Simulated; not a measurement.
# Timings for C2H6GeOSi: r²SCAN, CCSD(T) and more

C2H6GeOSi (SMILES C#C[SiH](O)[GeH3]) has 11 atoms, and is taken here as neutral and with spin multiplicity 1. A run at the CCSD(T)/def2-SVP level (122 basis functions) finished in 17 s, on 2 threads of an Intel Xeon Platinum 8488C (Sapphire Rapids). Every run below took under a minute.

Neighbour distances include: Ge–Si 2.38 Å, Si–O 1.67 Å, Si–C 1.83 Å, C–C 1.22 Å. Single points, computed with an electronic-structure code. Hardware for each run: 2 threads of an Intel Xeon Platinum 8488C (Sapphire Rapids).
- MP2 (def2-TZVPP, 267 functions; 17 frozen orbitals): 11 s; energy −2519.38267 hartree, correlation energy −0.92495 hartree
- CCSD(T) (def2-SVP, 122 functions; 17 frozen orbitals): 17 s; energy −2518.73077 hartree, correlation energy −0.83157 hartree

No ratio is drawn from the two times, since the runs differ in settings.

Another geometry was used too. Neighbour distances include: Ge–Si 2.34 Å, Si–O 1.63 Å, Si–C 1.85 Å, C–C 1.20 Å. Single point, computed with an electronic-structure code. Settings: def2-SVP (122 functions); no search from other starts. r²SCAN-D4 took 1.6 s on 2 threads of an Intel Xeon Platinum 8488C (Sapphire Rapids). Result: energy −2520.91973 hartree, HOMO–LUMO gap 5.67 eV.

The CCSD(T)/def2-SVP run was launched with `dft run input.yaml --threads 2 --pin off --max-ram 5220MiB --events-out events.jsonl --progress --plain --runs-dir runs`.

Each time is the wall time of a single run on a shared host, where other jobs can slow it. The times of the program are those of a development build of December 2026. Unless noted, its times include a search for a lower state from other starts. The results hold for the settings shown, and need not be converged.
